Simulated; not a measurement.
# How long does CCSD(T) take for C5H4N2O?

C5H4N2O (SMILES N#Cc1c[nH]cc1O) has 12 atoms, and is taken here as neutral and with spin multiplicity 1. A run at the CCSD(T)/def2-SVP level (132 basis functions) needed 45 s, on 2 threads of an Arm Neoverse V2.

Neighbour distances include: C–O 1.35 Å, C–N 1.16 to 1.39 Å, C–C 1.38 to 1.44 Å, O–H 0.97 Å. Single points, computed with an electronic-structure code. Hardware for each run: 2 threads of an Arm Neoverse V2.
- MP2 (def2-TZVPP, 304 functions; 8 frozen orbitals): 14 s; energy −376.94371 hartree, correlation energy −1.40150 hartree
- CCSD(T) (def2-SVP, 132 functions; 8 frozen orbitals): 45 s; energy −376.33069 hartree, correlation energy −1.21809 hartree

No cost ratio is given, since the runs differ in settings.

Another geometry was used too. Neighbour distances include: C–O 1.35 Å, C–N 1.15 to 1.37 Å, C–C 1.37 to 1.43 Å, O–H 0.96 Å. Single point, run with an electronic-structure code. Settings: def2-SVP (132 functions); no search from other starts. r²SCAN-D4 took 3.6 s on 2 threads of an Arm Neoverse V2. Result: energy −377.14764 hartree, HOMO–LUMO gap 4.66 eV.

The CCSD(T)/def2-SVP run was launched with `dft run input.yaml --threads 2 --pin off --max-ram 5220MiB --events-out events.jsonl --progress --plain --runs-dir runs`.

Each time is the wall time of a single run on a shared host, where other jobs can slow it. The times of the program are those of a development build of December 2026. Unless noted, its times include a search for a lower state from other starts. Results belong to these settings; their convergence is not shown here.
